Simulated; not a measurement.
The cost of calculations on CH7AlBN

CH7AlBN has 11 atoms, and is taken here with a charge of +1 and with spin multiplicity 2. A run at the r²SCAN-D4/def2-SVP level (95 basis functions) took 3.3 s, on 2 threads of an Arm Neoverse V1. Every run below took under ten seconds.

Neighbour distances include: Al–B 2.19 Å, B–N 1.35 Å, B–C 1.57 Å, Al–H 1.54 to 1.55 Å. Single points, computed with an electronic-structure code. Settings: unrestricted. Hardware for each run: 2 threads of an Arm Neoverse V1.

Method     Basis                    Energy (hartree)  Wall time  Notes
r²SCAN-D4  def2-SVP (95 functions)  −363.79229        3.3 s      no search from other starts
HF         STO-3G (31 functions)    −358.42346        0.16 s

No ratio is drawn from the two times, since the runs differ in settings.

The r²SCAN-D4/def2-SVP run was launched with:
    dft run input.yaml --threads 2 --pin off --max-ram 4350MiB --events-out events.jsonl --progress --plain --runs-dir runs

Each time is the wall time of a single run on a shared host, where other jobs can slow it. The program was a development build of December 2026, and later builds may differ in speed. Unless noted, its times include a search for a lower state from other starts. Results belong to these settings; their convergence is not shown here.
